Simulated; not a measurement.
# P2S at 4 levels of theory: results, times and hardware

P2S has 3 atoms, and is taken here with a charge of −1 and with spin multiplicity 2. A run at the CCSD(T)/def2-TZVPD level (132 basis functions) needed 6.5 s, on 4 threads of an Arm Neoverse V1, building on an earlier run.

Neighbour distances: P–S 2.16 Å, P–P 1.98 Å. Single points, computed with an electronic-structure code. Settings: def2-TZVPD (132 functions); unrestricted. Each run used 4 threads of an Arm Neoverse V1.
- PBE-D4 (no search from other starts; started from an earlier run): 1.4 s; energy −1080.50478 hartree
- r²SCAN-D4 (no search from other starts; started from an earlier run): 3.5 s; energy −1080.89958 hartree
- PBE0-D4: 2.1 s; energy −1080.58597 hartree
- CCSD(T) (15 frozen orbitals; no search from other starts; started from an earlier run): 6.5 s; energy −1079.57259 hartree, correlation energy −0.51296 hartree

No ratio to PBE-D4 is drawn for r²SCAN-D4, PBE0-D4 or CCSD(T), because of different settings or a start from an earlier run. The highest filled level lies above zero in at least one run, where the extra charge is then held only by the finite basis.

The CCSD(T) run was launched with `dft run in.yaml --threads 4 --pin off --events-out ev --progress --plain --max-ram 3916MiB`.

Each time is the wall time of a single run on a host shared with other jobs, which makes it rough. The times of the program are those of a development build of December 2026. Unless noted, its times include a search for a lower state from other starts. Results belong to these settings; their convergence is not shown here.
